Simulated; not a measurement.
# The cost of calculations on C5H7FO2

C5H7FO2 (SMILES CC1C=C(O)C(F)O1) has 15 atoms, and is taken here as neutral and with spin multiplicity 1. A run at the CCSD(T)/def2-SVP level (147 basis functions) needed 63 s, on 2 threads of an Intel Xeon Platinum 8259CL (Cascade Lake). Every run below took under five minutes.

Neighbour distances include: C–F 1.39 Å, C–O 1.34 to 1.45 Å, C–C 1.34 to 1.52 Å, O–H 0.97 Å. Single points, computed with an electronic-structure code. Each one ran with 2 threads of an Intel Xeon Platinum 8259CL (Cascade Lake).

| Method | Basis | Energy (hartree) | Correlation energy (hartree) | Wall time | Notes |
| --- | --- | --- | --- | --- | --- |
| MP2 | def2-TZVPP (346 functions) | −444.26584 | −1.53157 | 19 s | 8 frozen orbitals |
| CCSD(T) | def2-SVP (147 functions) | −443.52070 | −1.30944 | 63 s | 8 frozen orbitals |

No cost ratio is given, since the runs differ in settings.

Another geometry was used too. Neighbour distances include: C–F 1.41 Å, C–O 1.35 to 1.44 Å, C–C 1.33 to 1.53 Å, O–H 0.96 Å. Single point, run with an electronic-structure code. Settings: def2-SVP (147 functions); no search from other starts. r²SCAN-D4 took 3.6 s on 2 threads of an Intel Xeon Platinum 8259CL (Cascade Lake). Result: energy −444.44418 hartree, HOMO–LUMO gap 5.51 eV.

The CCSD(T)/def2-SVP run was launched with `dft run input.yaml --threads 2 --pin off --max-ram 5220MiB --events-out events.jsonl --progress --plain --runs-dir runs`.

Each time is the wall time of a single run on a shared host, where other jobs can slow it. The program was a development build of December 2026, and later builds may differ in speed. Unless noted, its times include a search for a lower state from other starts. Results belong to these settings; their convergence is not shown here.
